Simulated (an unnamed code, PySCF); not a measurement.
# CHKN at 13 levels of theory: results, times and hardware

CHKN has 4 atoms, and is taken here with a charge of +1 and with spin multiplicity 1. A run at the CCSD(T)/def2-TZVPPD level (127 basis functions) took 7.0 s in the unnamed code, on 2 threads of an Arm Neoverse V1.

Neighbour distances: K–N 2.72 Å, C–N 1.14 Å, C–H 1.07 Å. Single points, computed with the unnamed code. Each one ran with 2 threads of an Arm Neoverse V1.

| Method | Basis | Energy (hartree) | Correlation energy (hartree) | Wall time | Notes |
| --- | --- | --- | --- | --- | --- |
| PBE-D4 | def2-TZVPPD (127 functions) | −692.90720 | – | 1.7 s |  |
| revPBE-D4 | def2-TZVPPD (127 functions) | −693.11916 | – | 1.1 s |  |
| B97M-V | def2-TZVPPD (127 functions) | −693.07904 | – | 6.5 s |  |
| r²SCAN-D4 | def2-TZVPPD (127 functions) | −693.15004 | – | 2.5 s |  |
| B3LYP-D4 | def2-TZVPPD (127 functions) | −693.25818 | – | 1.8 s |  |
| HSE06-D4 | def2-TZVPPD (127 functions) | −692.94316 | – | 2.1 s |  |
| ωB97M-V | def2-TZVPPD (127 functions) | −693.18862 | – | 6.0 s |  |
| B2PLYP | def2-TZVPPD (127 functions) | −693.02556 | – | 2.6 s | 7 frozen orbitals |
| MP2 | def2-QZVPPD (229 functions) | −692.52937 | −0.56555 | 3.9 s | 7 frozen orbitals |
| CCSD(T) | def2-TZVPPD (127 functions) | −692.47966 | −0.53086 | 7.0 s | 7 frozen orbitals |

On like hardware and at like settings, ωB97M-V/def2-TZVPPD took about 3.6 times as long as PBE-D4/def2-TZVPPD, B2PLYP/def2-TZVPPD about 1.5 times and CCSD(T)/def2-TZVPPD about 4.2 times. No ratio to PBE-D4/def2-TZVPPD is drawn for MP2/def2-QZVPPD, since the runs differ in settings.

Another geometry was used too. Neighbour distances: K–N 2.71 Å, C–N 1.15 Å, C–H 1.08 Å. Single points, run with PySCF 2.14.0 (with in-house routines). Settings: def2-TZVP (101 functions); density fitting. Each one ran with 1 thread of an Arm Neoverse N1.

| Method | Energy (hartree) | HOMO–LUMO gap (eV) |
| --- | --- | --- |
| PBE-D3(BJ) | −692.90691 | 8.10 |
| M06-L | −693.22667 | 8.69 |
| PBE0-D3(BJ) | −692.95574 | 10.19 |

No ratio to PBE-D3(BJ) is drawn for M06-L or PBE0-D3(BJ), because of different settings or a very short run.

The CCSD(T)/def2-TZVPPD run was launched with `dft run in.yaml --threads 2 --pin off --events-out ev --progress --plain --max-ram 5222MiB`.

Each time is the wall time of a single run on a host shared with other jobs, which makes it rough. The times of the unnamed code are those of a development build of December 2026. Unless noted, its times include a search for a lower state from other starts. Results belong to these settings; their convergence is not shown here.
